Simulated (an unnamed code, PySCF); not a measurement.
# How long does CCSD(T) take for C5H8?

C5H8 (SMILES C#CCCC) has 13 atoms, and is taken here as neutral and with spin multiplicity 1. A run at the CCSD(T)/def2-TZVPP level (267 basis functions) needed 2.9 min in the unnamed code, on 4 threads of an Arm Neoverse V1.

Neighbour distances: C–C 1.20 to 1.53 Å, C–H 1.06 to 1.10 Å. Single points, run with the unnamed code. Each one ran with 4 threads of an Arm Neoverse V1.

| Method | Basis | Energy (hartree) | Correlation energy (hartree) | HOMO–LUMO gap (eV) | Dipole (D) | Wall time | Notes |
| --- | --- | --- | --- | --- | --- | --- | --- |
| LDA | def2-TZVPP (267 functions) | −193.49642 | – | 6.46 | – | 1.3 s |  |
| BLYP-D4 | def2-TZVPP (267 functions) | −195.26948 | – | 6.42 | – | 2.2 s |  |
| B97M-V | def2-TZVPP (267 functions) | −195.35864 | – | 6.98 | – | 9.0 s |  |
| r²SCAN-D4 | def2-TZVPP (267 functions) | −195.22802 | – | 7.15 | 0.95 | 4.6 s | also forces |
| HSE06-D4 | def2-TZVPP (267 functions) | −195.09977 | – | 7.86 | – | 3.0 s |  |
| LC-ωPBE | def2-TZVPP (267 functions) | −195.21828 | – | 13.58 | – | 2.5 s |  |
| PBE0-D4 | def2-TZVPP (267 functions) | −195.11254 | – | 8.64 | – | 2.7 s |  |
| PBE-QIDH | def2-TZVPP (267 functions) | −195.07782 | – | – | – | 5.5 s | 5 frozen orbitals |
| MP2 | def2-QZVPP (525 functions) | −194.89763 | −0.87923 | – | – | 27 s | 5 frozen orbitals |
| RPA@PBE | def2-TZVPP (267 functions) | −195.33658 | −1.37049 | – | – | 5.5 s | 5 frozen orbitals |
| CCSD(T) | def2-TZVPP (267 functions) | −194.91752 | −0.90787 | – | – | 2.9 min | 5 frozen orbitals |

At the same numerical settings on the same kind of machine, PBE-QIDH/def2-TZVPP took about 4.2 times as long as LDA/def2-TZVPP, RPA@PBE/def2-TZVPP about 4.2 times and CCSD(T)/def2-TZVPP about 130 times. No ratio to LDA/def2-TZVPP is drawn for r²SCAN-D4/def2-TZVPP or MP2/def2-QZVPP, since the runs differ in settings.

Another geometry was used too. Neighbour distances: C–C 1.20 to 1.54 Å, C–H 1.06 to 1.10 Å. Single points, run with PySCF 2.14.0. Settings: def2-TZVPD (257 functions); density fitting. Hardware for each run: 2 threads of an Arm Neoverse V2.

| Method | Energy (hartree) | HOMO–LUMO gap (eV) | Dipole (D) |
| --- | --- | --- | --- |
| PBE | −195.07434 | 6.09 | 0.86 |
| r²SCAN | −195.22330 | 6.88 | 0.87 |
| HF | −194.00678 | 12.36 | 0.80 |
| ωB97M-V | −195.24660 | 11.08 | 0.80 |

The CCSD(T)/def2-TZVPP run was launched with `dft run in.yaml --threads 4 --pin off --events-out ev --progress --plain --max-ram 10444MiB`.

Each time is the wall time of a single run on a shared host, where other jobs can slow it. The unnamed code was a development build of December 2026, and later builds may differ in speed. Unless noted, its times include a search for a lower state from other starts. Results belong to these settings; their convergence is not shown here.
